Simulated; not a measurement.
# CN2H4S at 3 levels of theory: results, times and hardware

The system is a periodic cell of composition CN2H4S. A relaxation of cell and atoms at the r²SCAN level (32 atoms, 4×4×4 k mesh) took 2.2 min, on 8 threads of an Intel Xeon at 2.7 GHz.

Starting cell: 32 atoms, space group Pnma, edges of 7.452, 8.577 and 5.456 Å, angles of 90°, 10.90 Å³ per atom. Relaxations of cell and atoms, computed with an electronic-structure code. Settings: a 4×4×4 k mesh; no spin polarisation. Each one ran with 8 threads of an Intel Xeon at 2.7 GHz.
- PBE (plane waves to 420 eV with PAW): 9.8 min; relaxed volume 14.95 Å³/atom, gap 3.83 eV
- PBEsol (plane waves to 420 eV with PAW): 11 min; relaxed volume 13.83 Å³/atom, gap 3.91 eV
- r²SCAN (plane waves to 500 eV with PAW): 2.2 min; relaxed volume 11.36 Å³/atom, gap 3.89 eV

No ratio to PBE is drawn for r²SCAN, since the runs differ in settings.

The r²SCAN run was launched with `dft run input.yaml --threads 8 --pin off --max-ram 22528MiB --backend cpu --events-out ev --progress --plain --runs-dir out`.

Times are wall-clock times, each measured once on a host shared with other jobs, which makes it rough. The program was a development build of December 2026, and later builds may differ in speed. Gaps are read on the k mesh, which can miss the band edges. The results hold for the settings shown, and need not be converged.
